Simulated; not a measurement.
# The cost of calculations on In31P33

The system is a supercell of composition In31P33. A run at the HSE06 level (64 atoms, 1×1×1 shifted k mesh) finished in 26 s, on one NVIDIA GB200 GPU and 8 threads of an Arm Neoverse V2. Every run below took under a minute.

Cell: 64 atoms, edges of 11.756 Å, angles of 90°, 25.39 Å³ per atom. Single point with forces, populations and analysis of states, computed with an electronic-structure code. Settings: plane waves to 420 eV with PAW; a 1×1×1 shifted k mesh; no spin polarisation; symmetry off. HSE06 took 26 s on one NVIDIA GB200 GPU and 8 threads of an Arm Neoverse V2. Result: gap 1.42 eV, largest force 0.143 eV/Å.

Starting cell: 64 atoms, edges of 11.756 Å, angles of 90°, 25.39 Å³ per atom. Its atoms' positions may differ from those above. Relaxation of the atoms, run with an electronic-structure code. Further output: populations. Settings: plane waves to 420 eV with PAW; a 1×1×1 shifted k mesh; no spin polarisation; symmetry off. PBEsol took 4.8 s on one NVIDIA GB200 GPU and 8 threads of an Arm Neoverse V2. Result: gap 0.94 eV.

The HSE06 run was launched with `dft run in.yaml --threads 8 --pin off --max-ram 118750MiB --runs-dir r --events-out ev --progress --plain --backend cuda --devices 0, --max-vram 170GiB`.

Each time is the wall time of a single run on a host shared with other jobs, which makes it rough. Other jobs may have used the GPU too. The program was a development build of December 2026, and later builds may differ in speed. Gaps lie between the cell's highest filled and lowest empty level on the k mesh. The results hold for the settings shown, and need not be converged.
